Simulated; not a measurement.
# C2H3Al2: results and run times by method

C2H3Al2 has 7 atoms, and is taken here as neutral and with spin multiplicity 2. A run at the r²SCAN-D4/def2-SVP level (79 basis functions) finished in 4.2 s, on 1 thread of an Intel Xeon Platinum 8259CL (Cascade Lake). Every run below took under ten seconds.

Neighbour distances: Al–Al 2.71 Å, Al–C 1.96 to 2.28 Å, C–C 1.27 Å, Al–H 1.56 to 1.57 Å. Single points, computed with an electronic-structure code. Settings: unrestricted. Each one ran with 1 thread of an Intel Xeon Platinum 8259CL (Cascade Lake).

| Method | Basis | Energy (hartree) | Wall time | Notes |
| --- | --- | --- | --- | --- |
| r²SCAN-D4 | def2-SVP (79 functions) | −562.42275 | 4.2 s | no search from other starts |
| HF | STO-3G (31 functions) | −554.39035 | 0.56 s |  |

No ratio is drawn from the two times, since the runs differ in settings. ⟨S²⟩ of the unrestricted determinant reaches 1.13, against 0.75 for a pure spin state.

The r²SCAN-D4/def2-SVP run was launched with `dft run input.yaml --threads 1 --pin off --max-ram 2610MiB --events-out events.jsonl --progress --plain --runs-dir runs`.

Each time is the wall time of a single run on a host shared with other jobs, which makes it rough. The times of the program are those of a development build of December 2026. Unless noted, its times include a search for a lower state from other starts. The results hold for the settings shown, and need not be converged.
